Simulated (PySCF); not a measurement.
What mPW1PW91 and LC-ωPBE cost for C8H6O2

C8H6O2 (SMILES C#CC1=C(C(=O)O)C=CC1) has 16 atoms, and is taken here as neutral and with spin multiplicity 1. An NMR calculation at the LC-ωPBE/pcSseg-1 level (200 basis functions) needed 60 s in PySCF, on 1 thread of an Arm Neoverse N1.

Neighbour distances: C–O 1.21 to 1.35 Å, C–C 1.20 to 1.50 Å, O–H 0.97 Å, C–H 1.05 to 1.09 Å. NMR calculations, computed with PySCF 2.14.0 (with in-house routines). Settings: pcSseg-1 (200 functions); density fitting. Hardware for each run: 1 thread of an Arm Neoverse N1.

Method    Mean C shielding (ppm)  Mean H shielding (ppm)  HOMO–LUMO gap (eV)  Wall time  Notes
LC-ωPBE   62.9                    26.21                   9.00                60 s       continuum solvent, dimethylsulfoxide
mPW1PW91  61.9                    26.45                   4.46                62 s       continuum solvent, benzene; also field gradients and fields on a grid

No cost ratio is given, since the runs differ in settings.

Each time is the wall time of a single run on a shared host, where other jobs can slow it. Results belong to these settings; their convergence is not shown here.
